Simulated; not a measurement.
# FeH2O at 7 levels of theory: results, times and hardware

FeH2O (SMILES [OH2]->[Fe+]) has 4 atoms, and is taken here with a charge of +1 and with spin multiplicity 4, which need not be its ground state. A run at the PBE0-D4/def2-SVP level (55 basis functions) took 37 s, on 2 threads of an Intel Xeon at 2.5 GHz (Skylake/Cascade Lake).

Neighbour distances: Fe–O 1.99 Å, O–H 0.96 Å. Single points, computed with an electronic-structure code. Settings: unrestricted. Each one ran with 2 threads of an Intel Xeon at 2.5 GHz (Skylake/Cascade Lake).

| Method | Basis | Energy (hartree) | Wall time | Notes |
| --- | --- | --- | --- | --- |
| LDA | def2-TZVPP | −1336.87111 | 58 s |  |
| PBE-D4 | def2-TZVPP | −1339.58246 | 82 s |  |
| r²SCAN-D4 | def2-TZVPP | −1339.84410 | 2.7 min |  |
| B3LYP-D4 | def2-TZVPP | −1339.94521 | 1.7 min |  |
| PBE0-D4 | def2-SVP (55 functions) | −1339.32801 | 37 s |  |
| ωB97M-V | def2-TZVPP | −1339.81061 | 77 s |  |
| B2PLYP | def2-TZVPP | −1339.67919 | 3.9 min | 6 frozen orbitals |

No ratio to PBE-D4/def2-TZVPP is drawn for the higher levels, because of different settings or searches for a lower state. ⟨S²⟩ of the unrestricted determinant reaches 4.34, against 3.75 for a pure spin state.

The PBE0-D4/def2-SVP run was launched with `dft run input.yaml --threads 2 --pin off --max-ram 5120MiB --backend cpu --events-out ev --progress --plain --runs-dir out`.

Times are wall-clock times, each measured once on a host shared with other jobs, which makes it rough. The times of the program are those of a development build of December 2026. Unless noted, its times include a search for a lower state from other starts. The results hold for the settings shown, and need not be converged.
